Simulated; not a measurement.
# Timings for MoH4O5: r²SCAN and PBE0

MoH4O5 (SMILES [O]=[Mo]([OH])([OH])([OH])[OH]) has 10 atoms, and is taken here as neutral and with spin multiplicity 3, which need not be its ground state. A run at the PBE0/def2-SVPD level (181 basis functions) took 35 s, on 2 threads of an AMD EPYC 7R43 (Zen 3). Every run below took under a minute.

Neighbour distances: Mo–O 1.66 to 1.92 Å, O–H 0.96 to 0.97 Å. Single point, computed with an electronic-structure code. Settings: def2-SVPD (181 functions); unrestricted; core potential. PBE0 took 35 s on 2 threads of an AMD EPYC 7R43 (Zen 3). Result: energy −446.08356 hartree.

Another geometry was used too. Neighbour distances: Mo–O 1.63 to 1.85 Å, O–H 0.95 to 0.97 Å. Single point, run with an electronic-structure code. Settings: def2-SVP (121 functions); unrestricted; no search from other starts; core potential. r²SCAN-D4 took 15 s on 2 threads of an AMD EPYC 7R43 (Zen 3). Result: energy −446.24220 hartree.

The PBE0/def2-SVPD run was launched with `dft run input.yaml --threads 2 --pin off --max-ram 5220MiB --events-out events.jsonl --progress --plain --runs-dir runs`.

Each time is the wall time of a single run on a shared host, where other jobs can slow it. The program was a development build of December 2026, and later builds may differ in speed. Unless noted, its times include a search for a lower state from other starts. The results hold for the settings shown, and need not be converged.
